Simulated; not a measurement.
# C2H5Cl3Si at 3 levels of theory: results, times and hardware

C2H5Cl3Si (SMILES ClCC[SiH](Cl)Cl) has 11 atoms, and is taken here as neutral and with spin multiplicity 1. A run at the CCSD(T)/def2-SVP level (125 basis functions) took 17 s, on 2 threads of an Arm Neoverse V2.

Neighbour distances include: Si–Cl 2.06 Å, C–Cl 1.79 Å, Si–C 1.87 Å, C–C 1.51 Å. Single points, run with an electronic-structure code. Each one ran with 2 threads of an Arm Neoverse V2.

| Method | Basis | Energy (hartree) | Correlation energy (hartree) | Wall time | Notes |
| --- | --- | --- | --- | --- | --- |
| MP2 | def2-TZVPP (300 functions) | −1747.30986 | −1.03091 | 10 s | 22 frozen orbitals |
| CCSD(T) | def2-SVP (125 functions) | −1746.47672 | −0.86573 | 17 s | 22 frozen orbitals |

No cost ratio is given, since the runs differ in settings.

Another geometry was used too. Neighbour distances include: Si–Cl 2.01 Å, C–Cl 1.79 Å, Si–C 1.91 Å, C–C 1.52 Å. Single point, run with an electronic-structure code. Settings: def2-SVP (125 functions); no search from other starts. r²SCAN-D4 took 2.9 s on 2 threads of an Arm Neoverse V2. Result: energy −1748.68562 hartree, HOMO–LUMO gap 6.91 eV.

The CCSD(T)/def2-SVP run was launched with `dft run input.yaml --threads 2 --pin off --max-ram 5220MiB --events-out events.jsonl --progress --plain --runs-dir runs`.

Times are wall-clock times, each measured once on a shared host, where other jobs can slow it. The program was a development build of December 2026, and later builds may differ in speed. Unless noted, its times include a search for a lower state from other starts. Results belong to these settings; their convergence is not shown here.
